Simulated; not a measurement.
# CH5FOSi: results and run times by method

CH5FOSi has 9 atoms, and is taken here with a charge of +1 and with spin multiplicity 2. A run at the B2PLYP/def2-SVP level (85 basis functions) finished in 14 s, on 2 threads of an Arm Neoverse V1. Every run below took under a minute.

Neighbour distances include: Si–O 1.66 Å, C–F 1.38 Å, C–O 1.37 Å, Si–H 1.48 to 1.49 Å. Single points with forces, computed with an electronic-structure code. Settings: unrestricted. Hardware for each run: 2 threads of an Arm Neoverse V1.
- PBE0-D4 (def2-TZVP, 160 functions; no search from other starts): 4.4 s; energy −505.04545 hartree
- B2PLYP (def2-SVP, 85 functions; 8 frozen orbitals): 14 s; energy −504.70253 hartree

No cost ratio is given, since the runs differ in settings.

The B2PLYP/def2-SVP run was launched with `dft run in.yaml --threads 2 --pin off --events-out ev --progress --plain --max-ram 4352MiB`.

Times are wall-clock times, each measured once on a host shared with other jobs, which makes it rough. The program was a development build of December 2026, and later builds may differ in speed. Unless noted, its times include a search for a lower state from other starts. Results belong to these settings; their convergence is not shown here.
